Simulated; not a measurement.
How long does HSE06 take for Be31MnSe32?

The system is a supercell of composition Be31MnSe32 with a charge of −1 per cell. A run at the HSE06 level (64 atoms, 1×1×1 shifted k mesh) needed 22 s, on one NVIDIA GB200 GPU and 8 threads of an Arm Neoverse V2.

Cell: 64 atoms, edges of 10.258 Å, angles of 90°, 16.86 Å³ per atom. Single point with forces, populations and analysis of states, run with an electronic-structure code. Settings: plane waves to 420 eV with PAW; a 1×1×1 shifted k mesh; no spin polarisation; symmetry off. HSE06 took 22 s on one NVIDIA GB200 GPU and 8 threads of an Arm Neoverse V2. Result: gap 1.81 eV, largest force 0.711 eV/Å.

The forces show that the atoms are well away from equilibrium.

Starting cell: 64 atoms, edges of 10.258 Å, angles of 90°, 16.86 Å³ per atom. Its atoms' positions may differ from those above. Relaxation of the atoms, computed with an electronic-structure code. Further output: populations. Settings: plane waves to 420 eV with PAW; a 1×1×1 shifted k mesh; spin-polarised; symmetry off. PBEsol took 12 s on one NVIDIA GB200 GPU and 8 threads of an Arm Neoverse V2. Result: gap 0.16 eV, net moment 4.00 μB.

The HSE06 run was launched with:
    dft run in.yaml --threads 8 --pin off --max-ram 118750MiB --runs-dir r --events-out ev --progress --plain --backend cuda --devices 0, --max-vram 170GiB

Times are wall-clock times, each measured once on a host shared with other jobs, which makes it rough. Other jobs may have used the GPU too. The times of the program are those of a development build of December 2026. With spin, its times can include a search for a lower state. Gaps lie between the cell's highest filled and lowest empty level on the k mesh. The results hold for the settings shown, and need not be converged.
